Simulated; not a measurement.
# How long does CCSD(T) take for Si2NH5F?

Si2NH5F has 9 atoms, and is taken here with a charge of −1 and with spin multiplicity 1. A run at the CCSD(T)/def2-SVP level (89 basis functions) finished in 7.5 s, on 1 thread of an Arm Neoverse V1. Every run below took under a minute.

Neighbour distances: Si–F 1.65 Å, Si–N 1.68 to 1.88 Å, Si–H 1.49 to 1.56 Å, N–H 1.01 Å. Single points, run with an electronic-structure code. Settings: def2-SVP (89 functions). Each one ran with 1 thread of an Arm Neoverse V1.

| Method | Energy (hartree) | Correlation energy (hartree) | Wall time | Notes |
| --- | --- | --- | --- | --- |
| BLYP | −736.32671 | – | 2.1 s |  |
| PBE | −735.90392 | – | 2.2 s |  |
| r²SCAN | −736.25028 | – | 5.1 s |  |
| HF | −734.43639 | – | 2.7 s |  |
| B3LYP | −736.42019 | – | 3.3 s |  |
| PBE0-D4 | −735.97746 | – | 2.9 s |  |
| ωB97M-V | −736.27972 | – | 14 s |  |
| B2PLYP | −735.98464 | – | 4.8 s | 12 frozen orbitals |
| MP2 | −734.99477 | −0.55838 | 1.9 s | 12 frozen orbitals |
| RPA@PBE | −735.31949 | −0.92723 | 4.5 s | 12 frozen orbitals |
| CCSD(T) | −735.05442 | −0.61803 | 7.5 s | 12 frozen orbitals |

At the same numerical settings on the same kind of machine, ωB97M-V took about 6.5 times as long as PBE, and MP2 about 0.87 times. A ratio under one can come from fewer iterations or a quieter host. No ratio to PBE is drawn for some of the others, because of different settings or possibly different loads on the hosts. MP2 gives 90 % of the correlation energy of CCSD(T).

The CCSD(T) run was launched with `dft run molecule.yaml --threads 1 --pin off --max-ram 3480MiB --events-out events.jsonl --progress --plain --runs-dir runs`.

Each time is the wall time of a single run on a shared host, where other jobs can slow it. The times of the program are those of a development build of December 2026. Unless noted, its times include a search for a lower state from other starts. Results belong to these settings; their convergence is not shown here.
